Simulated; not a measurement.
# The cost of calculations on C2H6BCu

C2H6BCu (SMILES CC[B+][CuH-]) has 10 atoms, and is taken here as neutral and with spin multiplicity 1. A run at the r²SCAN-D4/def2-SVP level (103 basis functions) finished in 1.3 s, on 2 threads of an Intel Xeon Platinum 8375C (Ice Lake). Every run below took under ten seconds.

Neighbour distances include: Cu–B 1.92 Å, C–C 1.54 Å, B–C 1.52 Å, Cu–H 1.54 Å. Single points, run with an electronic-structure code. Hardware for each run: 2 threads of an Intel Xeon Platinum 8375C (Ice Lake).
- r²SCAN-D4 (def2-SVP, 103 functions; no search from other starts): 1.3 s; energy −1744.71105 hartree
- HF (STO-3G, 39 functions): 1.9 s; energy −1722.91620 hartree

No cost ratio is given, since the runs differ in settings.

The r²SCAN-D4/def2-SVP run was launched with `dft run input.yaml --threads 2 --pin off --max-ram 4350MiB --events-out events.jsonl --progress --plain --runs-dir runs`.

Times are wall-clock times, each measured once on a host shared with other jobs, which makes it rough. The program was a development build of December 2026, and later builds may differ in speed. Unless noted, its times include a search for a lower state from other starts. Results belong to these settings; their convergence is not shown here.
